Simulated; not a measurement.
# Timings for C5H7FO: r²SCAN, CCSD(T) and more

C5H7FO (SMILES COC=CC=CF) has 14 atoms, and is taken here as neutral and with spin multiplicity 1. A run at the CCSD(T)/def2-SVP level (133 basis functions) took 55 s, on 2 threads of an Arm Neoverse V1.

Neighbour distances: C–F 1.33 Å, C–O 1.34 to 1.40 Å, C–C 1.34 to 1.45 Å, C–H 1.09 to 1.10 Å. Single points, run with an electronic-structure code. Each run used 2 threads of an Arm Neoverse V1.

| Method | Basis | Energy (hartree) | Correlation energy (hartree) | Wall time | Notes |
| --- | --- | --- | --- | --- | --- |
| MP2 | def2-TZVPP (315 functions) | −369.09568 | −1.29238 | 15 s | 7 frozen orbitals |
| CCSD(T) | def2-SVP (133 functions) | −368.49405 | −1.12247 | 55 s | 7 frozen orbitals |

No cost ratio is given, since the runs differ in settings.

Another geometry was used too. Neighbour distances: C–F 1.35 Å, C–O 1.35 to 1.41 Å, C–C 1.33 to 1.44 Å, C–H 1.08 to 1.10 Å. Single point, run with an electronic-structure code. Settings: def2-SVP (133 functions); no search from other starts. r²SCAN-D4 took 2.7 s on 2 threads of an Arm Neoverse V1. Result: energy −369.27102 hartree, HOMO–LUMO gap 3.94 eV.

The CCSD(T)/def2-SVP run was launched with `dft run input.yaml --threads 2 --pin off --max-ram 5220MiB --events-out events.jsonl --progress --plain --runs-dir runs`.

Each time is the wall time of a single run on a shared host, where other jobs can slow it. The program was a development build of December 2026, and later builds may differ in speed. Unless noted, its times include a search for a lower state from other starts. Results belong to these settings; their convergence is not shown here.
